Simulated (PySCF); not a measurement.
Timings for C6H12O2: B97-2 and B3LYP

C6H12O2 (SMILES COCCCC(C)=O) has 20 atoms, and is taken here as neutral and with spin multiplicity 1. An NMR calculation at the B3LYP/cc-pVDZ level (172 basis functions) took 24 s in PySCF, on 1 thread of an Intel Xeon Platinum 8488C (Sapphire Rapids). Every run below took under a minute.

Neighbour distances: C–O 1.20 to 1.41 Å, C–C 1.51 to 1.53 Å, C–H 1.09 to 1.10 Å. NMR calculations, run with PySCF 2.14.0 (with in-house routines). Settings: density fitting. Each run used 1 thread of an Intel Xeon Platinum 8488C (Sapphire Rapids).

Method  Basis                     Mean C shielding (ppm)  Mean H shielding (ppm)  HOMO–LUMO gap (eV)  Wall time  Notes
B3LYP   cc-pVDZ (172 functions)   124.6                   29.24                   6.45                24 s
B97-2   pcSseg-1 (196 functions)  113.2                   29.08                   6.64                32 s       continuum solvent, cyclohexane

No ratio is drawn from the two times, since the runs differ in settings.

Times are wall-clock times, each measured once on a host shared with other jobs, which makes it rough. The results hold for the settings shown, and need not be converged.
